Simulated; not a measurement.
# Timings for C2H8BSeZn: HF and r²SCAN

C2H8BSeZn has 13 atoms, and is taken here with a charge of +1 and with spin multiplicity 1. A run at the r²SCAN-D4/def2-SVP level (145 basis functions) needed 6.6 s, on 2 threads of an Intel Xeon at 2.5 GHz (Skylake/Cascade Lake). Every run below took under a minute.

Neighbour distances include: B–Se 2.10 Å, Zn–B 2.14 Å, C–C 1.54 Å, B–C 1.59 Å. Single points, run with an electronic-structure code. Each one ran with 2 threads of an Intel Xeon at 2.5 GHz (Skylake/Cascade Lake).
- r²SCAN-D4 (def2-SVP, 145 functions; no search from other starts): 6.6 s; energy −4285.83681 hartree
- HF (STO-3G, 59 functions): 11 s; energy −4234.51456 hartree

No ratio is drawn from the two times, since the runs differ in settings.

The r²SCAN-D4/def2-SVP run was launched with `dft run input.yaml --threads 2 --pin off --max-ram 4350MiB --events-out events.jsonl --progress --plain --runs-dir runs`.

Each time is the wall time of a single run on a shared host, where other jobs can slow it. The program was a development build of December 2026, and later builds may differ in speed. Unless noted, its times include a search for a lower state from other starts. Results belong to these settings; their convergence is not shown here.
